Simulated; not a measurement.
# What r²SCAN and CCSD(T) cost for Sn2NH7

Sn2NH7 (SMILES [NH2][SnH2][SnH3]) has 10 atoms, and is taken here as neutral and with spin multiplicity 1. A run at the CCSD(T)/def2-SVP level (101 basis functions) took 10 s, on 2 threads of an Arm Neoverse V2.

Neighbour distances: Sn–Sn 2.79 Å, Sn–N 2.05 Å, Sn–H 1.72 Å, N–H 1.02 Å. Single points, computed with an electronic-structure code. Settings: core potential. Hardware for each run: 2 threads of an Arm Neoverse V2.

| Method | Basis | Energy (hartree) | Correlation energy (hartree) | HOMO–LUMO gap (eV) | Dipole (D) | Wall time | Notes |
| --- | --- | --- | --- | --- | --- | --- | --- |
| PBE0 | def2-TZVPD (212 functions) | −487.50934 | – | 6.13 | 0.80 | 6.9 s | also forces |
| MP2 | def2-TZVPP (229 functions) | −486.12624 | −0.89433 | – | – | 4.8 s | 9 frozen orbitals |
| CCSD(T) | def2-SVP (101 functions) | −485.61741 | −0.47789 | – | – | 10 s | 9 frozen orbitals |

No ratio to PBE0/def2-TZVPD is drawn for MP2/def2-TZVPP or CCSD(T)/def2-SVP, since the runs differ in settings.

Another geometry was used too. Neighbour distances: Sn–Sn 2.75 Å, Sn–N 2.00 Å, Sn–H 1.67 to 1.68 Å, N–H 1.01 Å. Single point, run with an electronic-structure code. Settings: def2-SVP (101 functions); no search from other starts; core potential. r²SCAN-D4 took 1.7 s on 2 threads of an Arm Neoverse V2. Result: energy −487.59710 hartree.

The CCSD(T)/def2-SVP run was launched with `dft run input.yaml --threads 2 --pin off --max-ram 4350MiB --events-out events.jsonl --progress --plain --runs-dir runs`.

Each time is the wall time of a single run on a host shared with other jobs, which makes it rough. The program was a development build of December 2026, and later builds may differ in speed. Unless noted, its times include a search for a lower state from other starts. The results hold for the settings shown, and need not be converged.
